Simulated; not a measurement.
Timings for Rh2Ge: PBE and r²SCAN

The system is a crystal of composition Rh2Ge. A run at the r²SCAN level (6 atoms, 12×12×6 k mesh) finished in 20 s, on 1 thread of an Intel Xeon 6975P-C (Granite Rapids).

Cell: 6 atoms, space group P6_3/mmc, edges of 4.256, 4.256 and 5.473 Å, angles of 90°, 90° and 120°, 14.31 Å³ per atom. Single points with forces and stress, computed with an electronic-structure code. Settings: a 12×12×6 k mesh; no spin polarisation. Each one ran with 1 thread of an Intel Xeon 6975P-C (Granite Rapids).

Method  Basis        Gap (eV)  Pressure (GPa)  Wall time  Notes
PBE     PAW, 420 eV  none      0.0             67 s       also bands on a path, DOS, Bader charges, populations and fields on a grid
r²SCAN  PAW, 500 eV  none      −5.5            20 s

No cost ratio is given, since the runs differ in settings.

The r²SCAN run was launched with:
    dft run input.yaml --threads 1 --pin off --max-ram 2560MiB --backend cpu --events-out ev --progress --plain --runs-dir out

Each time is the wall time of a single run on a shared host, where other jobs can slow it. The program was a development build of December 2026, and later builds may differ in speed. The results hold for the settings shown, and need not be converged.
